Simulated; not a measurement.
# K3CoF6: results and run times by method

The system is a crystal of composition K3CoF6. A relaxation of cell and atoms at the r²SCAN level (10 atoms, 6×6×6 k mesh) took 95 s, on 1 thread of an Arm Neoverse V1. Every run below took under five minutes.

Starting cell: 10 atoms, space group Fm-3m, edges of 6.162 Å, angles of 60°, 16.55 Å³ per atom. Relaxations of cell and atoms, run with an electronic-structure code. Settings: a 6×6×6 k mesh; no spin polarisation. Each one ran with 1 thread of an Arm Neoverse V1.

| Method | Basis | Relaxed volume (Å³/atom) | Gap (eV) | Wall time |
| --- | --- | --- | --- | --- |
| PBE-D3(BJ) | PAW, 420 eV | 16.10 | 1.60 | 57 s |
| r²SCAN | PAW, 500 eV | 15.69 | 2.73 | 95 s |

No ratio is drawn from the two times, since the runs differ in settings.

The r²SCAN run was launched with `dft run input.yaml --threads 1 --pin off --max-ram 2560MiB --backend cpu --events-out ev --progress --plain --runs-dir out`.

Each time is the wall time of a single run on a shared host, where other jobs can slow it. The times of the program are those of a development build of December 2026. Gaps are read on the k mesh, which can miss the band edges. The results hold for the settings shown, and need not be converged.
